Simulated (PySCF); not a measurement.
# What ωB97X-D and PBE0 cost for C8H19P

C8H19P (SMILES CCCCP(C)CCC) has 28 atoms, and is taken here as neutral and with spin multiplicity 1. An NMR calculation at the PBE0/pcSseg-1 level (255 basis functions) took 46 s in PySCF, on 1 thread of an Intel Xeon 6975P-C (Granite Rapids). Every run below took under a minute.

Neighbour distances: C–P 1.85 to 1.86 Å, C–C 1.52 to 1.53 Å, C–H 1.10 to 1.11 Å. NMR calculations, run with PySCF 2.14.0 (with in-house routines). Settings: pcSseg-1 (255 functions); density fitting. Each run used 1 thread of an Intel Xeon 6975P-C (Granite Rapids).

| Method | Mean C shielding (ppm) | Mean H shielding (ppm) | HOMO–LUMO gap (eV) | Wall time | Notes |
| --- | --- | --- | --- | --- | --- |
| PBE0 | 159.9 | 30.12 | 7.63 | 46 s | continuum solvent, dichloromethane |
| ωB97X-D | 160.0 | 30.32 | 11.08 | 57 s |  |

No ratio is drawn from the two times, since the runs differ in settings.

Each time is the wall time of a single run on a host shared with other jobs, which makes it rough. The results hold for the settings shown, and need not be converged.
